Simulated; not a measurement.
Timings for Pt16H: PBE and r²SCAN

The system is a supercell of composition Pt16H. A run at the r²SCAN level (17 atoms, 3×3×3 k mesh) needed 8.1 s, on one NVIDIA H100 GPU and 2 threads of an AMD EPYC 7R13 (Zen 3). Every run below took under a minute.

Cell: 17 atoms, edges of 6.875 Å, angles of 109.5°, 14.72 Å³ per atom. Single points with forces, computed with an electronic-structure code. Settings: no spin polarisation. Each one ran with one NVIDIA H100 GPU and 2 threads of an AMD EPYC 7R13 (Zen 3).

Method  Basis                         k mesh  Gap (eV)  Largest force (eV/Å)  Wall time
PBE     PAW (an earlier set), 420 eV  6×6×6   none      0.037                 31 s
r²SCAN  PAW (an earlier set), 500 eV  3×3×3   none      0.073                 8.1 s

No cost ratio is given, since the runs differ in settings.

Each time is the wall time of a single run on a shared host, where other jobs can slow it. Other jobs may have used the GPU too. The program was a development build of December 2026, and later builds may differ in speed. The results hold for the settings shown, and need not be converged.
